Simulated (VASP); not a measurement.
NaBa at 2 levels of theory: results, times and hardware

The system is a crystal of composition NaBa. A relaxation of cell and atoms at the r²SCAN-D3(BJ) level (2 atoms, 5×5×5 k mesh) took 2.4 min in VASP, with 1 MPI rank on an Intel Xeon 6975P-C (Granite Rapids). Every run below took under five minutes.

Starting cell: 2 atoms, space group Pm-3m, edges of 4.645 Å, angles of 90°, 50.11 Å³ per atom. Relaxation of cell and atoms, run with VASP 6.6.1. Settings: plane waves to 600 eV with PAW (Ba_sv, Na_pv); a 5×5×5 k mesh; no spin polarisation. r²SCAN-D3(BJ) took 2.4 min with 1 MPI rank on an Intel Xeon 6975P-C (Granite Rapids). Result: relaxed volume 52.74 Å³/atom, no gap.

The time of r²SCAN-D3(BJ) includes a first step with PBE, which took 7.3 s. A busy host probably lengthened the run of r²SCAN-D3(BJ).

Starting cell: 2 atoms, space group Pm-3m, edges of 4.345 Å, angles of 90°, 41.01 Å³ per atom. Relaxation of cell and atoms, computed with VASP 6.6.1. Settings: plane waves to 500 eV with PAW (Ba_sv, Na_pv); a 10×10×10 k mesh; no spin polarisation. PBEsol took 69 s with 1 MPI rank on an AMD EPYC 7R13 (Zen 3). Result: relaxed volume 49.14 Å³/atom, no gap.

Each step of the r²SCAN-D3(BJ) run was launched with:
    mpirun -np 1 vasp_std > vasp.out

Times are wall-clock times, each measured once on a host shared with other jobs, which makes it rough. The results hold for the settings shown, and need not be converged.
